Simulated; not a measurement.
# C4H5F3S: results and run times by method

C4H5F3S (SMILES C=CCSC(F)(F)F) has 13 atoms, and is taken here as neutral and with spin multiplicity 1. A run at the CCSD(T)/def2-TZVPP level (329 basis functions) took 11 s, on one NVIDIA H100 GPU and 2 threads of an AMD EPYC 7R13 (Zen 3).

Neighbour distances: C–S 1.80 to 1.82 Å, C–F 1.33 to 1.34 Å, C–C 1.32 to 1.49 Å, C–H 1.08 to 1.09 Å. Single points, computed with an electronic-structure code. Hardware for each run: one NVIDIA H100 GPU and 2 threads of an AMD EPYC 7R13 (Zen 3).

| Method | Basis | Energy (hartree) | Correlation energy (hartree) | HOMO–LUMO gap (eV) | Dipole (D) | Wall time | Notes |
| --- | --- | --- | --- | --- | --- | --- | --- |
| PBE-D4 | def2-TZVPP (329 functions) | −852.69904 | – | 4.80 | 2.12 | 2.5 s | also forces |
| r²SCAN-D4 | def2-TZVPP (329 functions) | −853.10577 | – | 5.28 | 2.23 | 3.8 s | also forces |
| PBE0-D4 | def2-TZVPP (329 functions) | −852.74202 | – | 7.10 | – | 4.7 s |  |
| ωB97M-V | def2-TZVPP (329 functions) | −853.18641 | – | 11.45 | 2.29 | 4.7 s | also forces |
| ωB97X-V | def2-TZVPP (329 functions) | −853.13933 | – | 11.74 | – | 3.9 s |  |
| B2PLYP | def2-TZVPP (329 functions) | −852.91517 | – | – | – | 5.5 s | 12 frozen orbitals |
| MP2 | def2-QZVPP (619 functions) | −852.13869 | −1.69694 | – | – | 6.0 s | 12 frozen orbitals |
| CCSD(T) | def2-TZVPP (329 functions) | −852.08094 | −1.66996 | – | – | 11 s | 12 frozen orbitals |

No ratio to PBE-D4/def2-TZVPP is drawn for the higher levels, because of different settings or a GPU on a shared host.

The CCSD(T)/def2-TZVPP run was launched with `dft run in.yaml --threads 2 --pin off --events-out ev --progress --plain --max-ram 32768MiB --backend cuda --devices 0, --max-vram 18GiB`.

Times are wall-clock times, each measured once on a shared host, where other jobs can slow it. Other jobs may have used the GPU too. The program was a development build of December 2026, and later builds may differ in speed. Unless noted, its times include a search for a lower state from other starts. Results belong to these settings; their convergence is not shown here.
